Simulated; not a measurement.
The cost of calculations on C14H6F6O3

C14H6F6O3 (SMILES FC(F)(F)c1ccc(-c2ccc(-c3ccc(C(F)(F)F)o3)o2)o1) has 29 atoms, and is taken here as neutral and with spin multiplicity 3, which need not be its ground state. A run at the PBE0-D4/def2-TZVP level (749 basis functions) needed 13 s, on one NVIDIA H100 GPU and 2 threads of an AMD EPYC 7R13 (Zen 3). Every run below took under a minute.

Neighbour distances: C–F 1.34 Å, C–O 1.36 Å, C–C 1.37 to 1.49 Å, C–H 1.09 Å. Single points, computed with an electronic-structure code. Settings: def2-TZVP (749 functions); unrestricted; no search from other starts; density fitting. Each one ran with one NVIDIA H100 GPU and 2 threads of an AMD EPYC 7R13 (Zen 3).

Method   Energy (hartree)  Wall time  Notes
PBE-D4   −1360.87896       10 s       started from an earlier run
PBE0-D4  −1360.88119       13 s

No cost ratio is given, since the runs differ in settings.

The PBE0-D4 run was launched with:
    dft run in.yaml --threads 2 --pin off --events-out ev --progress --plain --max-ram 20480MiB --backend cuda --devices 0, --max-vram 18GiB

Times are wall-clock times, each measured once on a host shared with other jobs, which makes it rough. Other jobs may have used the GPU too. The program was a development build of December 2026, and later builds may differ in speed. The results hold for the settings shown, and need not be converged.
